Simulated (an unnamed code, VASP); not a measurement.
# ZnSnCl4 at 2 levels of theory: results, times and hardware

The system is a crystal of composition ZnSnCl4. A relaxation of cell and atoms at the r²SCAN+rVV10 level (6 atoms, 6×6×4 k mesh) needed 3.6 min in the unnamed code, on 2 threads of an Arm Neoverse V2.

Starting cell: 6 atoms, space group C2/m, edges of 7.323, 7.323 and 6.894 Å, angles of 116.9°, 116.9° and 29.8°, 27.03 Å³ per atom. Relaxation of cell and atoms, computed with the unnamed code. Settings: plane waves to 500 eV with PAW; a 6×6×4 k mesh; no spin polarisation. r²SCAN+rVV10 took 3.6 min on 2 threads of an Arm Neoverse V2. Result: relaxed volume 25.18 Å³/atom, gap 2.80 eV.

The cell is the same as at the start above. Single point with forces and stress, computed with VASP 6.6.1. Settings: plane waves to 500 eV with PAW (Cl, Sn_d, Zn); a 6×6×4 k mesh; no spin polarisation; PBEsol. Result: gap 2.52 eV, pressure 0.0 GPa, largest force 0.016 eV/Å.

The r²SCAN+rVV10 run was launched with `dft run input.yaml --threads 2 --pin off --max-ram 2211MiB --backend cpu --events-out ev --progress --plain --runs-dir out`.

Times are wall-clock times, each measured once on a shared host, where other jobs can slow it. The unnamed code was a development build of December 2026, and later builds may differ in speed. Gaps are read on the k mesh, which can miss the band edges. The results hold for the settings shown, and need not be converged.
